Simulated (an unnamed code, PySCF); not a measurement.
C3H5F2NO: results and run times by method

C3H5F2NO (SMILES CNC(=O)C(F)F) has 12 atoms, and is taken here as neutral and with spin multiplicity 1. A run at the CCSD(T)/def2-SVP level (123 basis functions) finished in 20 s in the unnamed code, on 2 threads of an Intel Xeon.

Neighbour distances include: C–F 1.35 to 1.37 Å, C–O 1.22 Å, C–N 1.35 to 1.45 Å, C–C 1.54 Å. Single points, computed with the unnamed code. Each run used 2 threads of an Intel Xeon.

Method   Basis                       Energy (hartree)  Correlation energy (hartree)  Wall time  Notes
MP2      def2-TZVPP (287 functions)  −446.32378        −1.42352                      11 s       7 frozen orbitals
CCSD(T)  def2-SVP (123 functions)    −445.55176        −1.18599                      20 s       7 frozen orbitals

No cost ratio is given, since the runs differ in settings.

Another geometry was used too. Neighbour distances include: C–F 1.36 Å, C–O 1.21 Å, C–N 1.34 to 1.44 Å, C–C 1.55 Å. NMR calculation with field gradients, computed with PySCF 2.14.0 (with in-house routines). Settings: 6-311+G(2d,p) (219 functions); density fitting; mPW1PW91. Result: mean C shielding 86.0 ppm, mean H shielding 27.89 ppm, HOMO–LUMO gap 7.69 eV.

Neighbour distances include: C–F 1.36 Å, C–O 1.21 Å, C–N 1.34 to 1.44 Å, C–C 1.55 Å. Single point, run with the unnamed code. Settings: def2-SVP (123 functions); no search from other starts. r²SCAN-D4 took 2.1 s on 2 threads of an Intel Xeon. Result: energy −446.44079 hartree.

The CCSD(T)/def2-SVP run was launched with:
    dft run input.yaml --threads 2 --pin off --max-ram 4350MiB --events-out events.jsonl --progress --plain --runs-dir runs

Times are wall-clock times, each measured once on a host shared with other jobs, which makes it rough. The times of the unnamed code are those of a development build of December 2026. Unless noted, its times include a search for a lower state from other starts. The results hold for the settings shown, and need not be converged.
